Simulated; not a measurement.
Timings for C7H4N2O: r²SCAN, CCSD(T) and more

C7H4N2O (SMILES C#Cc1ncncc1C=O) has 14 atoms, and is taken here as neutral and with spin multiplicity 1. A run at the CCSD(T)/def2-SVP level (160 basis functions) took 3.2 min, on 2 threads of an Intel Xeon at 2.5 GHz (Skylake/Cascade Lake). Every run below took under five minutes.

Neighbour distances: C–O 1.21 Å, C–N 1.33 to 1.35 Å, C–C 1.22 to 1.48 Å, C–H 1.08 to 1.12 Å. Single points, run with an electronic-structure code. Hardware for each run: 2 threads of an Intel Xeon at 2.5 GHz (Skylake/Cascade Lake).

Method   Basis                       Energy (hartree)  Correlation energy (hartree)  Wall time  Notes
MP2      def2-TZVPP (366 functions)  −452.92726        −1.67692                      69 s       10 frozen orbitals
CCSD(T)  def2-SVP (160 functions)    −452.20958        −1.47211                      3.2 min    10 frozen orbitals

No cost ratio is given, since the runs differ in settings.

Another geometry was used too. Neighbour distances: C–O 1.20 Å, C–N 1.31 to 1.33 Å, C–C 1.20 to 1.47 Å, C–H 1.05 to 1.11 Å. Single point, run with an electronic-structure code. Settings: def2-SVP (160 functions); no search from other starts. r²SCAN-D4 took 8.1 s on 2 threads of an Intel Xeon at 2.5 GHz (Skylake/Cascade Lake). Result: energy −453.19492 hartree, HOMO–LUMO gap 2.88 eV.

The CCSD(T)/def2-SVP run was launched with:
    dft run input.yaml --threads 2 --pin off --max-ram 5220MiB --events-out events.jsonl --progress --plain --runs-dir runs

Each time is the wall time of a single run on a host shared with other jobs, which makes it rough. The program was a development build of December 2026, and later builds may differ in speed. Unless noted, its times include a search for a lower state from other starts. Results belong to these settings; their convergence is not shown here.
